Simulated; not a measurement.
# The cost of calculations on C6H16N6NiS2

C6H16N6NiS2 has 31 atoms, and is taken here as neutral and with spin multiplicity 3, which need not be its ground state. A run at the RPA@PBE/def2-SVP level (315 basis functions) took 12 s, on one NVIDIA H100 GPU and 2 threads of an AMD EPYC 7R13 (Zen 3), building on an earlier run. Every run below took under a minute.

Neighbour distances include: Ni–N 2.11 to 2.13 Å, C–S 1.63 Å, C–N 1.20 to 1.47 Å, C–C 1.53 Å. Single points, run with an electronic-structure code. Settings: unrestricted; no search from other starts. Each run used one NVIDIA H100 GPU and 2 threads of an AMD EPYC 7R13 (Zen 3).

| Method | Basis | Energy (hartree) | Correlation energy (hartree) | Dipole (D) | Wall time | Notes |
| --- | --- | --- | --- | --- | --- | --- |
| PBE-D4 | def2-SVP (315 functions) | −2869.54119 | – | – | 8.0 s | started from an earlier run |
| r²SCAN-D4 | def2-TZVP (587 functions) | −2871.53670 | – | – | 9.5 s | density fitting; started from an earlier run |
| HF | cc-pVDZ (327 functions) | −2865.37498 | – | 3.84 | 11 s | also forces |
| B3LYP-D4 | def2-TZVP (587 functions) | −2872.03494 | – | – | 11 s | density fitting; started from an earlier run |
| PBE0-D4 | def2-SVP (315 functions) | −2869.64915 | – | – | 13 s | started from an earlier run |
| MP2 | def2-SVP (315 functions) | −2866.88648 | −2.46586 | – | 9.5 s | 27 frozen orbitals; started from an earlier run |
| RPA@PBE | def2-SVP (315 functions) | −2868.09352 | −3.91207 | – | 12 s | 27 frozen orbitals; started from an earlier run |

No ratio to PBE-D4/def2-SVP is drawn for the higher levels, because of different settings or a start from an earlier run.

The RPA@PBE/def2-SVP run was launched with `dft run in.yaml --threads 2 --pin off --events-out ev --progress --plain --max-ram 32768MiB --backend cuda --devices 0, --max-vram 18GiB`.

Times are wall-clock times, each measured once on a host shared with other jobs, which makes it rough. Other jobs may have used the GPU too. The program was a development build of December 2026, and later builds may differ in speed. Results belong to these settings; their convergence is not shown here.
